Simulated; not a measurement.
# How long does PBE0 take for Sn9N?

Sn9N has 10 atoms, and is taken here with a charge of +1 and with spin multiplicity 1. A run at the PBE0-D4/def2-SVP level (248 basis functions) needed 20 s, on 4 threads of an Arm Neoverse V2, building on an earlier run. Every run below took under a minute.

Neighbour distances: Sn–Sn 2.88 to 3.40 Å, Sn–N 2.11 to 2.40 Å. Single points, computed with an electronic-structure code. Settings: def2-SVP (248 functions); no search from other starts; core potential; started from an earlier run. Each one ran with 4 threads of an Arm Neoverse V2.

| Method | Energy (hartree) | HOMO–LUMO gap (eV) | Wall time | Notes |
| --- | --- | --- | --- | --- |
| PBE-D4 | −1983.53887 | 0.72 | 10 s | also forces |
| r²SCAN-D4 | −1984.23363 | 0.83 | 21 s |  |
| PBE0-D4 | −1983.55907 | 1.75 | 20 s |  |

No ratio to PBE-D4 is drawn for r²SCAN-D4 or PBE0-D4, since the runs differ in settings.

The PBE0-D4 run was launched with `dft run in.yaml --threads 4 --pin off --events-out ev --progress --plain --max-ram 6963MiB`.

Each time is the wall time of a single run on a host shared with other jobs, which makes it rough. The program was a development build of December 2026, and later builds may differ in speed. The results hold for the settings shown, and need not be converged.
